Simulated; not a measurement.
# Timings for MnCu2SnTe4: PBE and r²SCAN

The system is a crystal of composition MnCu2SnTe4. A run at the r²SCAN level (8 atoms, 6×6×6 k mesh) finished in 7.0 min, on 2 threads of an Intel Xeon at 2.5 GHz (Skylake/Cascade Lake). Every run below took under ten minutes.

Cell: 8 atoms, space group I-42m, edges of 6.197, 6.197 and 7.585 Å, angles of 114.1°, 114.1° and 90°, 29.72 Å³ per atom. Single points with forces, stress, Bader charges, populations and fields on a grid, computed with an electronic-structure code. Settings: plane waves to 500 eV with PAW; a 6×6×6 k mesh; spin-polarised. Each one ran with 2 threads of an Intel Xeon at 2.5 GHz (Skylake/Cascade Lake).

| Method | Gap (eV) | Pressure (GPa) | Largest force (eV/Å) | Net moment (μB) | Wall time |
| --- | --- | --- | --- | --- | --- |
| PBE | none | 0.2 | 0.104 | 4.65 | 5.2 min |
| r²SCAN | none | −0.7 | 0.264 | 4.93 | 7.0 min |

No ratio is drawn from the two times, since the runs differ in settings.

The r²SCAN run was launched with `dft run input.yaml --threads 2 --pin off --max-ram 4096MiB --backend cpu --events-out ev --progress --plain --runs-dir out`.

Times are wall-clock times, each measured once on a shared host, where other jobs can slow it. The times of the program are those of a development build of December 2026. With spin, its times can include a search for a lower state. Results belong to these settings; their convergence is not shown here.
